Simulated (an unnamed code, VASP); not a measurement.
# Sn2Si: results and run times by method

The system is a crystal of composition Sn2Si. A relaxation of cell and atoms at the r²SCAN level (6 atoms, 6×6×4 k mesh) needed 41 s in the unnamed code, on 1 thread of a virtual AMD Turin (Zen 5).

Starting cell: 6 atoms, space group P6_3/mmc, edges of 4.082, 4.082 and 5.197 Å, angles of 90°, 90° and 120°, 12.50 Å³ per atom. Relaxation of cell and atoms, run with the unnamed code. Settings: plane waves to 500 eV with PAW; a 6×6×4 k mesh; no spin polarisation. r²SCAN took 41 s on 1 thread of a virtual AMD Turin (Zen 5). Result: relaxed volume 22.94 Å³/atom, no gap.

Starting cell: 6 atoms, space group P6_3/mmc, edges of 3.433, 3.433 and 13.932 Å, angles of 90°, 90° and 120°, 23.70 Å³ per atom. Relaxation of cell and atoms, run with VASP 6.6.1. Settings: plane waves to 500 eV with PAW (Si, Sn_d); a 6×6×2 k mesh; no spin polarisation; PBE. Result: relaxed volume 25.61 Å³/atom, no gap.

The r²SCAN run was launched with `dft run input.yaml --threads 1 --pin off --max-ram 2560MiB --backend cpu --events-out ev --progress --plain --runs-dir out`.

Each time is the wall time of a single run on a host shared with other jobs, which makes it rough. The times of the unnamed code are those of a development build of December 2026. Results belong to these settings; their convergence is not shown here.
